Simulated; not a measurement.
# Al16NHO23: results and run times by method

The system is a supercell of composition Al16NHO23 with a charge of −1 per cell. A run at the HSE06 level (41 atoms, 1×1×1 shifted k mesh) needed 31 s, on one NVIDIA H100 GPU and 2 threads of an AMD EPYC 7R13 (Zen 3), building on an earlier run. Every run below took under a minute.

Cell: 41 atoms, edges of 5.181, 10.361 and 10.361 Å, angles of 55.3°, 8.54 Å³ per atom. Single points with forces, computed with an electronic-structure code. Settings: a 1×1×1 shifted k mesh; spin-polarised; total moment held. Each run used one NVIDIA H100 GPU and 2 threads of an AMD EPYC 7R13 (Zen 3).
- PBE (plane waves to 550 eV with PAW (an earlier set)): 5.9 s; gap 0.10 eV, largest force 0.037 eV/Å, net moment 1.00 μB
- r²SCAN (plane waves to 500 eV with PAW (an earlier set)): 7.4 s; gap 0.12 eV, largest force 0.383 eV/Å, net moment 1.00 μB
- HSE06 (plane waves to 420 eV with PAW (an earlier set); started from an earlier run; also populations, field gradients and analysis of states): 31 s; gap 0.58 eV, largest force 0.380 eV/Å, net moment 1.00 μB

No ratio to PBE is drawn for r²SCAN or HSE06, since the runs differ in settings. At one k point in this cell, the results of HSE06 may be off.

Each time is the wall time of a single run on a shared host, where other jobs can slow it. Other jobs may have used the GPU too. The times of the program are those of a development build of December 2026. With spin, its times can include a search for a lower state. Gaps lie between the cell's highest filled and lowest empty level on the k mesh. The 1×1×1 mesh is coarse, and a denser one would cost more. The results hold for the settings shown, and need not be converged.
